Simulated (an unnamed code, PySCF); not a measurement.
What revPBE and PBE0 cost for C5H7ClO3

C5H7ClO3 (SMILES C=C(Cl)COC(=O)OC) has 16 atoms, and is taken here as neutral and with spin multiplicity 1. An NMR calculation at the PBE0/pcSseg-1 level (195 basis functions) needed 43 s in PySCF, on 1 thread of an Intel Xeon Platinum 8375C (Ice Lake).

Neighbour distances: C–Cl 1.73 Å, C–O 1.20 to 1.42 Å, C–C 1.32 to 1.50 Å, C–H 1.07 to 1.10 Å. NMR calculations, computed with PySCF 2.14.0 (with in-house routines). Settings: density fitting. Each run used 1 thread of an Intel Xeon Platinum 8375C (Ice Lake).

Method  Basis                     Mean C shielding (ppm)  Mean H shielding (ppm)  HOMO–LUMO gap (eV)  Wall time  Notes
revPBE  6-311G** (212 functions)  78.7                    27.37                   5.36                30 s       continuum solvent, acetonitrile
PBE0    pcSseg-1 (195 functions)  75.5                    27.04                   7.47                43 s       also field gradients and fields on a grid

No ratio is drawn from the two times, since the runs differ in settings.

Neighbour distances: C–Cl 1.73 Å, C–O 1.20 to 1.42 Å, C–C 1.32 to 1.50 Å, C–H 1.07 to 1.10 Å. Single point, computed with the unnamed code. Settings: def2-SVP (165 functions); no search from other starts. r²SCAN-D4 result: energy −879.89542 hartree.

The r²SCAN-D4/def2-SVP run was launched with:
    dft run input.yaml --threads 4 --pin off --max-ram 7830MiB --events-out events.jsonl --progress --plain --runs-dir runs

Times are wall-clock times, each measured once on a shared host, where other jobs can slow it. The unnamed code was a development build of December 2026. Results belong to these settings; their convergence is not shown here.
